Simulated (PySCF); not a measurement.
Timings for C6H6O3: B97-2 and B3LYP

C6H6O3 (SMILES COC(=O)c1ccoc1) has 15 atoms, and is taken here as neutral and with spin multiplicity 1. A run at the B3LYP/def2-SVP level (156 basis functions) took 17 s in PySCF, on 1 thread of an Arm Neoverse N1.

Neighbour distances: C–O 1.21 to 1.42 Å, C–C 1.36 to 1.47 Å, C–H 1.07 to 1.09 Å. NMR calculation, computed with PySCF 2.14.0 (with in-house routines). Settings: pcSseg-1 (183 functions); density fitting; continuum solvent, chloroform. B97-2 took 42 s on 1 thread of an Arm Neoverse N1. Result: mean C shielding 59.7 ppm, mean H shielding 25.88 ppm, HOMO–LUMO gap 5.84 eV.

The geometry is the same as above. Single point, computed with PySCF 2.14.0 (with in-house routines). Settings: def2-SVP (156 functions); density fitting; continuum solvent, chloroform. B3LYP took 17 s on 1 thread of an Arm Neoverse N1. Result: energy −457.57246 hartree, HOMO–LUMO gap 5.77 eV, dipole 1.86 D.

Each time is the wall time of a single run on a shared host, where other jobs can slow it. The results hold for the settings shown, and need not be converged.
